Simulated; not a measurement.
# Pd2Au at 8 levels of theory: results, times and hardware

Pd2Au has 3 atoms, and is taken here with a charge of +1 and with spin multiplicity 1. A run at the MP2/def2-TZVP level (120 basis functions) finished in 6.0 s, on 4 threads of an Arm Neoverse V1, building on an earlier run. Every run below took under ten seconds.

Neighbour distances: Pd–Au 2.56 Å, Pd–Pd 2.45 Å. Single points, computed with an electronic-structure code. Settings: no search from other starts; core potential. Hardware for each run: 4 threads of an Arm Neoverse V1.

| Method | Basis | Energy (hartree) | Correlation energy (hartree) | HOMO–LUMO gap (eV) | Wall time | Notes |
| --- | --- | --- | --- | --- | --- | --- |
| LDA | def2-TZVP (120 functions) | −390.64471 | – | – | 0.95 s | started from an earlier run |
| PBE-D4 | def2-TZVP (120 functions) | −391.37075 | – | – | 1.5 s | started from an earlier run |
| r²SCAN-D4 | def2-TZVP (120 functions) | −391.42102 | – | 0.01 | 3.4 s | started from an earlier run; also forces |
| CAM-B3LYP-D4 | def2-TZVP (120 functions) | −391.12336 | – | 4.09 | 6.0 s | started from an earlier run |
| LC-ωPBE | def2-TZVP (120 functions) | −391.28074 | – | 6.41 | 7.0 s | started from an earlier run |
| PBE0 | def2-SVPD (103 functions) | −391.16349 | – | – | 2.3 s | also forces |
| PBE-QIDH | def2-TZVP (120 functions) | −390.79032 | – | – | 5.5 s | no frozen orbitals; started from an earlier run |
| MP2 | def2-TZVP (120 functions) | −389.99145 | −1.41650 | – | 6.0 s | no frozen orbitals; started from an earlier run |

No ratio to PBE-D4/def2-TZVP is drawn for the higher levels, because of different settings or a start from an earlier run.

The MP2/def2-TZVP run was launched with `dft run in.yaml --threads 4 --pin off --events-out ev --progress --plain --max-ram 3916MiB`.

Each time is the wall time of a single run on a host shared with other jobs, which makes it rough. The times of the program are those of a development build of December 2026. The results hold for the settings shown, and need not be converged.
